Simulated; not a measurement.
# The cost of calculations on C5H5NS2

C5H5NS2 (SMILES CC(=S)c1ccsn1) has 13 atoms, and is taken here as neutral and with spin multiplicity 1. A run at the CCSD(T)/def2-SVP level (145 basis functions) needed 26 s, on 4 threads of an Arm Neoverse V2. Every run below took under a minute.

Neighbour distances include: N–S 1.66 Å, C–S 1.64 to 1.73 Å, C–N 1.33 Å, C–C 1.37 to 1.50 Å. Single points, run with an electronic-structure code. Hardware for each run: 4 threads of an Arm Neoverse V2.

| Method | Basis | Energy (hartree) | Correlation energy (hartree) | Wall time | Notes |
| --- | --- | --- | --- | --- | --- |
| MP2 | def2-TZVPP (340 functions) | −1043.18400 | −1.34793 | 12 s | 16 frozen orbitals |
| CCSD(T) | def2-SVP (145 functions) | −1042.46418 | −1.18691 | 26 s | 16 frozen orbitals |

No cost ratio is given, since the runs differ in settings.

Another geometry was used too. Neighbour distances include: N–S 1.61 Å, C–S 1.64 to 1.72 Å, C–N 1.32 Å, C–C 1.36 to 1.49 Å. Single point, computed with an electronic-structure code. Settings: def2-SVP (145 functions); no search from other starts. r²SCAN-D4 took 1.9 s on 4 threads of an Arm Neoverse V2. Result: energy −1044.02797 hartree.

The CCSD(T)/def2-SVP run was launched with `dft run input.yaml --threads 4 --pin off --max-ram 7830MiB --events-out events.jsonl --progress --plain --runs-dir runs`.

Each time is the wall time of a single run on a host shared with other jobs, which makes it rough. The times of the program are those of a development build of December 2026. Unless noted, its times include a search for a lower state from other starts. Results belong to these settings; their convergence is not shown here.
